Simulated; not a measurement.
# The cost of calculations on CrMnSb2

The system is a crystal of composition CrMnSb2. A run at the r²SCAN level (4 atoms, 9×9×6 k mesh) needed 3.2 min, on 2 threads of an Arm Neoverse N1.

Cell: 4 atoms, space group P-3m1, edges of 4.050, 4.050 and 5.679 Å, angles of 90°, 90° and 120°, 20.16 Å³ per atom. Single points with forces, stress and populations, computed with an electronic-structure code. Settings: spin-polarised.
- PBE (plane waves to 420 eV with PAW; 12×12×8 mesh; also analysis of states): 4.3 min on 1 thread of an Arm Neoverse V2; no gap, pressure 0.0 GPa, largest force 0.009 eV/Å, net moment 5.76 μB
- r²SCAN (plane waves to 500 eV with PAW; 9×9×6 mesh; also Bader charges and fields on a grid): 3.2 min on 2 threads of an Arm Neoverse N1; no gap, pressure 5.0 GPa, largest force 0.142 eV/Å, net moment 6.79 μB

No ratio is drawn from the two times, since the runs differ in hardware and settings.

The r²SCAN run was launched with `dft run input.yaml --threads 2 --pin off --max-ram 4096MiB --backend cpu --events-out ev --progress --plain --runs-dir out`.

Each time is the wall time of a single run on a host shared with other jobs, which makes it rough. The times of the program are those of a development build of December 2026. With spin, its times can include a search for a lower state. The results hold for the settings shown, and need not be converged.
